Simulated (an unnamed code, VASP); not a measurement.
# ZnSnI6 at 2 levels of theory: results, times and hardware

The system is a crystal of composition ZnSnI6. A relaxation of cell and atoms at the r²SCAN+rVV10 level (8 atoms, 4×4×4 k mesh) finished in 66 s in the unnamed code, on 4 threads of an Arm Neoverse V1.

Starting cell: 8 atoms, space group Fm-3m, edges of 8.067 Å, angles of 60°, 46.40 Å³ per atom. Relaxation of cell and atoms, computed with the unnamed code. Settings: plane waves to 500 eV with PAW; a 4×4×4 k mesh; no spin polarisation. r²SCAN+rVV10 took 66 s on 4 threads of an Arm Neoverse V1. Result: relaxed volume 46.74 Å³/atom, no gap.

The cell is the same as at the start above. Single point with forces and stress, run with VASP 6.6.1. Settings: plane waves to 500 eV with PAW (I, Sn_d, Zn); a 4×4×4 k mesh; no spin polarisation; PBEsol, with 1 MPI rank on an Intel Xeon Platinum 8259CL (Cascade Lake). Result: no gap, pressure 0.0 GPa, largest force 0.010 eV/Å.

The r²SCAN+rVV10 run was launched with `dft run input.yaml --threads 4 --pin off --max-ram 4608MiB --backend cpu --events-out ev --progress --plain --runs-dir out`.

Each time is the wall time of a single run on a host shared with other jobs, which makes it rough. The unnamed code was a development build of December 2026, and later builds may differ in speed. The results hold for the settings shown, and need not be converged.
